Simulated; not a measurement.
# Timings for HfHF4: BLYP and PBE0

HfHF4 has 6 atoms, and is taken here as neutral and with spin multiplicity 2. A geometry optimisation at the PBE0/def2-SVP level (93 basis functions) needed 46 s, on 2 threads of an AMD EPYC 7R43 (Zen 3). Every run below took under a minute.

Neighbour distances at the start: Hf–F 1.90 to 1.95 Å. No bond of normal length joins HfF4 and H, which come within 2.13 Å. Geometry optimisation, computed with an electronic-structure code. Settings: def2-SVP (93 functions); unrestricted; core potential. PBE0 took 46 s on 2 threads of an AMD EPYC 7R43 (Zen 3). Result: energy −447.52630 hartree.

Neighbour distances at the start: Hf–F 1.92 to 1.96 Å. No bond of normal length joins HfF4 and H, which come within 2.13 Å. Geometry optimisation, run with an electronic-structure code. Settings: def2-SVP (93 functions); unrestricted; core potential. BLYP-D4 took 12 s on 4 threads of an Arm Neoverse V1. Result: energy −447.88763 hartree.

The PBE0 run was launched with `dft run input.yaml --threads 2 --pin off --max-ram 3072MiB --backend cpu --events-out ev --progress --plain --runs-dir out`.

Each time is the wall time of a single run on a host shared with other jobs, which makes it rough. The program was a development build of December 2026, and later builds may differ in speed. Unless noted, its times include a search for a lower state from other starts. Results belong to these settings; their convergence is not shown here.
